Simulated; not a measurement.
What LDA and r²SCAN cost for Pt43

The system is a slab of composition Pt43. A run at the r²SCAN level (43 atoms, 2×14×1 k mesh) needed 33 min, on 4 threads of an Arm Neoverse V1.

Cell: 43 atoms, edges of 20.179, 2.772 and 26.334 Å, angles of 90°, 90° and 93.9°. Single points, run with an electronic-structure code. Settings: a 2×14×1 k mesh; no spin polarisation. Hardware for each run: 4 threads of an Arm Neoverse V1.

Method  Basis        Gap (eV)  Wall time  Notes
LDA     PAW, 420 eV  none      11 min
r²SCAN  PAW, 500 eV  none      33 min     also fields on a grid

No cost ratio is given, since the runs differ in settings.

The r²SCAN run was launched with:
    dft run input.yaml --threads 4 --pin off --max-ram 11776MiB --backend cpu --events-out ev --progress --plain --runs-dir out

Times are wall-clock times, each measured once on a shared host, where other jobs can slow it. The program was a development build of December 2026, and later builds may differ in speed. The results hold for the settings shown, and need not be converged.
